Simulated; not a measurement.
BGeH5O at 2 levels of theory: results, times and hardware

BGeH5O has 8 atoms, and is taken here as neutral and with spin multiplicity 1. A run at the r²SCAN-D4/def2-SVP level (85 basis functions) needed 2.2 s, on 1 thread of an Arm Neoverse V2.

Neighbour distances: Ge–O 1.74 Å, O–H 0.96 Å, B–H 1.18 to 1.27 Å. No bond of normal length joins BH4 and GeHO, which come within 2.08 Å. Single points, run with an electronic-structure code. Each run used 1 thread of an Arm Neoverse V2.

Method     Basis                    Energy (hartree)  Wall time  Notes
r²SCAN-D4  def2-SVP (85 functions)  −2179.65942       2.2 s      no search from other starts
HF         STO-3G (33 functions)    −2152.79555       0.16 s

No ratio is drawn from the two times, since the runs differ in settings.

The r²SCAN-D4/def2-SVP run was launched with:
    dft run input.yaml --threads 1 --pin off --max-ram 2610MiB --events-out events.jsonl --progress --plain --runs-dir runs

Times are wall-clock times, each measured once on a host shared with other jobs, which makes it rough. The program was a development build of December 2026, and later builds may differ in speed. Unless noted, its times include a search for a lower state from other starts. The results hold for the settings shown, and need not be converged.
